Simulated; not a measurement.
# What HF and r²SCAN cost for C2H8BCaO

C2H8BCaO has 13 atoms, and is taken here with a charge of +1 and with spin multiplicity 1. A run at the r²SCAN-D4/def2-SVP level (120 basis functions) finished in 2.4 s, on 2 threads of an Arm Neoverse V2. Every run below took under ten seconds.

Neighbour distances include: Ca–O 2.12 Å, Ca–B 2.45 Å, B–O 1.35 Å, C–C 1.55 Å. Single points, computed with an electronic-structure code. Each run used 2 threads of an Arm Neoverse V2.

| Method | Basis | Energy (hartree) | Wall time | Notes |
| --- | --- | --- | --- | --- |
| r²SCAN-D4 | def2-SVP (120 functions) | −858.10275 | 2.4 s | no search from other starts |
| HF | STO-3G (41 functions) | −847.49781 | 0.18 s |  |

No ratio is drawn from the two times, since the runs differ in settings.

The r²SCAN-D4/def2-SVP run was launched with `dft run input.yaml --threads 2 --pin off --max-ram 4350MiB --events-out events.jsonl --progress --plain --runs-dir runs`.

Times are wall-clock times, each measured once on a host shared with other jobs, which makes it rough. The program was a development build of December 2026, and later builds may differ in speed. Unless noted, its times include a search for a lower state from other starts. Results belong to these settings; their convergence is not shown here.
